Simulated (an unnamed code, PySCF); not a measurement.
# How long does PBE0 take for C5H6SSe?

C5H6SSe (SMILES C=CC1C[Se]C1=S) has 13 atoms, and is taken here as neutral and with spin multiplicity 1. An NMR calculation at the PBE0/pcSseg-1 level (180 basis functions) needed 53 s in PySCF, on 1 thread of an Arm Neoverse N1.

Neighbour distances: C–Se 1.92 to 1.98 Å, C–S 1.61 Å, C–C 1.32 to 1.54 Å, C–H 1.08 to 1.09 Å. Single points, computed with the unnamed code. Each run used 4 threads of an AMD EPYC 9R45 (Zen 5).

| Method | Basis | Energy (hartree) | Notes |
| --- | --- | --- | --- |
| r²SCAN-D4 | def2-SVP (150 functions) | −2993.12447 | no search from other starts |
| HF | STO-3G (58 functions) | −2957.16832 |  |

Neighbour distances: C–Se 1.92 to 1.98 Å, C–S 1.61 Å, C–C 1.32 to 1.54 Å, C–H 1.08 to 1.09 Å. NMR calculation with field gradients and a triplet excitation, computed with PySCF 2.14.0 (with in-house routines). Settings: pcSseg-1 (180 functions); density fitting. PBE0 took 53 s on 1 thread of an Arm Neoverse N1. Result: mean C shielding 57.4 ppm, mean H shielding 27.02 ppm, HOMO–LUMO gap 4.45 eV.

The r²SCAN-D4/def2-SVP run was launched with `dft run input.yaml --threads 4 --pin off --max-ram 7830MiB --events-out events.jsonl --progress --plain --runs-dir runs`.

Each time is the wall time of a single run on a host shared with other jobs, which makes it rough. Results belong to these settings; their convergence is not shown here.
